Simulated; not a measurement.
What PBEsol and r²SCAN cost for GaP

The system is a periodic cell of composition GaP. A relaxation of cell and atoms at the r²SCAN+rVV10 level (6 atoms, 12×12×4 k mesh) needed 65 s, on 2 threads of an AMD EPYC 7R13 (Zen 3). Every run below took under five minutes.

Starting cell: 6 atoms, edges of 3.853, 3.853 and 8.449 Å, angles of 90°, 90° and 120°, 18.10 Å³ per atom. Relaxation of cell and atoms, run with an electronic-structure code. Settings: plane waves to 500 eV with PAW; a 12×12×4 k mesh; no spin polarisation. r²SCAN+rVV10 took 65 s on 2 threads of an AMD EPYC 7R13 (Zen 3). Result: relaxed volume 18.21 Å³/atom, gap 0.59 eV.

Starting cell: 6 atoms, space group P3_221, edges of 3.996, 3.996 and 8.789 Å, angles of 90°, 90° and 120°, 20.25 Å³ per atom. Relaxation of cell and atoms, computed with an electronic-structure code. Further output: fields on a grid. Settings: plane waves to 420 eV with PAW; a 6×6×4 k mesh; no spin polarisation. PBEsol took 26 s on 2 threads of an AMD EPYC 7R13 (Zen 3). Result: relaxed volume 18.10 Å³/atom, gap 0.24 eV.

The r²SCAN+rVV10 run was launched with:
    dft run input.yaml --threads 2 --pin off --max-ram 29491MiB --backend cpu --events-out ev --progress --plain --runs-dir out

Each time is the wall time of a single run on a host shared with other jobs, which makes it rough. The times of the program are those of a development build of December 2026. Gaps are read on the k mesh, which can miss the band edges. Results belong to these settings; their convergence is not shown here.
